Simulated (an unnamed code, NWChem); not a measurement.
# What r²SCAN cost for C2H2F2Si

C2H2F2Si has 7 atoms, and is taken here as neutral and with spin multiplicity 1. A run at the r²SCAN-D4/def2-SVP level (84 basis functions) took 1.9 s in the unnamed code, on 1 thread of an Arm Neoverse V1.

Neighbour distances: Si–F 1.62 Å, C–C 1.19 Å, C–H 1.05 Å. No bond of normal length joins C2H2 and SiF2, which come within 3.30 Å. Single points, run with the unnamed code. Hardware for each run: 1 thread of an Arm Neoverse V1.
- r²SCAN-D4 (def2-SVP, 84 functions; no search from other starts): 1.9 s; energy −566.11378 hartree
- HF (STO-3G, 31 functions): 0.16 s; energy −557.54323 hartree

No cost ratio is given, since the runs differ in settings.

Another geometry was used too. Neighbour distances: Si–F 1.60 Å, C–C 1.20 Å, C–H 1.06 Å. No bond of normal length joins SiF2 and C2H2, which come within 3.18 Å. Single point, run with NWChem 7.3.0. Settings: pcseg-1 (84 functions). BLYP result: energy −566.49350 hartree, dipole 1.02 D.

The r²SCAN-D4/def2-SVP run was launched with `dft run input.yaml --threads 1 --pin off --max-ram 2610MiB --events-out events.jsonl --progress --plain --runs-dir runs`.

Times are wall-clock times, each measured once on a shared host, where other jobs can slow it. The unnamed code was a development build of December 2026, and later builds may differ in speed. Unless noted, its times include a search for a lower state from other starts. Results belong to these settings; their convergence is not shown here.
